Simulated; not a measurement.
# How long does CCSD(T) take for C4H8BrFO?

C4H8BrFO (SMILES FCOCCCBr) has 15 atoms, and is taken here as neutral and with spin multiplicity 1. A run at the CCSD(T)/def2-SVP level (156 basis functions) finished in 52 s, on 4 threads of an Arm Neoverse V2. Every run below took under a minute.

Neighbour distances include: C–Br 1.97 Å, C–F 1.38 Å, C–O 1.37 to 1.42 Å, C–C 1.51 Å. Single points, run with an electronic-structure code. Each one ran with 4 threads of an Arm Neoverse V2.

| Method | Basis | Energy (hartree) | Correlation energy (hartree) | Wall time | Notes |
| --- | --- | --- | --- | --- | --- |
| MP2 | def2-TZVPP (346 functions) | −2904.42532 | −1.44857 | 9.6 s | 15 frozen orbitals |
| CCSD(T) | def2-SVP (156 functions) | −2903.52003 | −1.24794 | 52 s | 15 frozen orbitals |

No ratio is drawn from the two times, since the runs differ in settings.

Another geometry was used too. Neighbour distances include: C–Br 1.95 Å, C–F 1.38 Å, C–O 1.36 to 1.43 Å, C–C 1.52 Å. Single point, run with an electronic-structure code. Settings: def2-SVP (156 functions); no search from other starts. r²SCAN-D4 took 1.7 s on 4 threads of an Arm Neoverse V2. Result: energy −2905.70984 hartree.

The CCSD(T)/def2-SVP run was launched with `dft run input.yaml --threads 4 --pin off --max-ram 7830MiB --events-out events.jsonl --progress --plain --runs-dir runs`.

Times are wall-clock times, each measured once on a host shared with other jobs, which makes it rough. The times of the program are those of a development build of December 2026. Unless noted, its times include a search for a lower state from other starts. Results belong to these settings; their convergence is not shown here.
